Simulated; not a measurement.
How long does r²SCAN take for C5H7ClO?

C5H7ClO (SMILES C=C(C)OC=CCl) has 14 atoms, and is taken here as neutral and with spin multiplicity 1. A run at the r²SCAN-D4/def2-SVP level (137 basis functions) took 1.8 s, on 4 threads of an Arm Neoverse V1. Every run below took under ten seconds.

Neighbour distances: C–Cl 1.72 Å, C–O 1.35 to 1.37 Å, C–C 1.33 to 1.50 Å, C–H 1.07 to 1.09 Å. Single points, computed with an electronic-structure code. Each run used 4 threads of an Arm Neoverse V1.

Method     Basis                     Energy (hartree)  Wall time  Notes
r²SCAN-D4  def2-SVP (137 functions)  −729.58465        1.8 s      no search from other starts
HF         STO-3G (46 functions)     −719.44134        0.18 s

No cost ratio is given, since the runs differ in settings.

The r²SCAN-D4/def2-SVP run was launched with:
    dft run input.yaml --threads 4 --pin off --max-ram 7830MiB --events-out events.jsonl --progress --plain --runs-dir runs

Each time is the wall time of a single run on a host shared with other jobs, which makes it rough. The program was a development build of December 2026, and later builds may differ in speed. Unless noted, its times include a search for a lower state from other starts. Results belong to these settings; their convergence is not shown here.
